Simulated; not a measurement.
# Cu6O at 3 levels of theory: results, times and hardware

Cu6O has 7 atoms, and is taken here as neutral and with spin multiplicity 3, which need not be its ground state. A run at the PBE0-D4/def2-SVP level (200 basis functions) needed 33 s, on 4 threads of an Arm Neoverse V2.

Neighbour distances: Cu–Cu 2.29 to 2.51 Å, Cu–O 1.86 to 1.94 Å. Single points, computed with an electronic-structure code. Settings: def2-SVP (200 functions); unrestricted; no search from other starts. Each one ran with 4 threads of an Arm Neoverse V2.

| Method | Energy (hartree) | Wall time | Notes |
| --- | --- | --- | --- |
| PBE-D4 | −9915.44133 | 13 s | started from an earlier run |
| r²SCAN-D4 | −9916.88262 | 33 s | started from an earlier run |
| PBE0-D4 | −9915.40610 | 33 s |  |

No ratio to PBE-D4 is drawn for r²SCAN-D4 or PBE0-D4, because of different settings or a start from an earlier run.

The PBE0-D4 run was launched with `dft run in.yaml --threads 4 --pin off --events-out ev --progress --plain --max-ram 4787MiB`.

Each time is the wall time of a single run on a shared host, where other jobs can slow it. The program was a development build of December 2026, and later builds may differ in speed. The results hold for the settings shown, and need not be converged.
